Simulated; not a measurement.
Al48BiO71: results and run times by method

The system is a supercell of composition Al48BiO71 with a charge of +1 per cell. A run at the HSE06 level (120 atoms, 1×1×1 shifted k mesh) finished in 72 s, on one NVIDIA GB300 GPU and 8 threads of an Arm Neoverse V2. Every run below took under five minutes.

Cell: 120 atoms, edges of 9.548, 9.548 and 13.014 Å, angles of 90°, 90° and 120°, 8.56 Å³ per atom. Single point with forces, populations and analysis of states, computed with an electronic-structure code. Settings: plane waves to 420 eV with PAW; a 1×1×1 shifted k mesh; spin-polarised; symmetry off. HSE06 took 72 s on one NVIDIA GB300 GPU and 8 threads of an Arm Neoverse V2. Result: gap 1.57 eV, largest force 0.272 eV/Å, net moment 2.00 μB.

Starting cell: 120 atoms, edges of 9.548, 9.548 and 13.014 Å, angles of 90°, 90° and 120°, 8.56 Å³ per atom. Its atoms' positions may differ from those above. Relaxation of the atoms, computed with an electronic-structure code. Further output: populations. Settings: plane waves to 420 eV with PAW; a 1×1×1 shifted k mesh; spin-polarised; symmetry off. PBEsol took 19 s on one NVIDIA GB300 GPU and 8 threads of an Arm Neoverse V2. Result: gap 0.37 eV, net moment 2.00 μB.

The HSE06 run was launched with:
    dft run in.yaml --threads 8 --pin off --max-ram 118750MiB --runs-dir r --events-out ev --progress --plain --backend cuda --devices 0,

Times are wall-clock times, each measured once on a host shared with other jobs, which makes it rough. Other jobs may have used the GPU too. The program was a development build of December 2026, and later builds may differ in speed. With spin, its times can include a search for a lower state. Gaps lie between the cell's highest filled and lowest empty level on the k mesh. The 1×1×1 mesh is coarse, and a denser one would cost more. The results hold for the settings shown, and need not be converged.
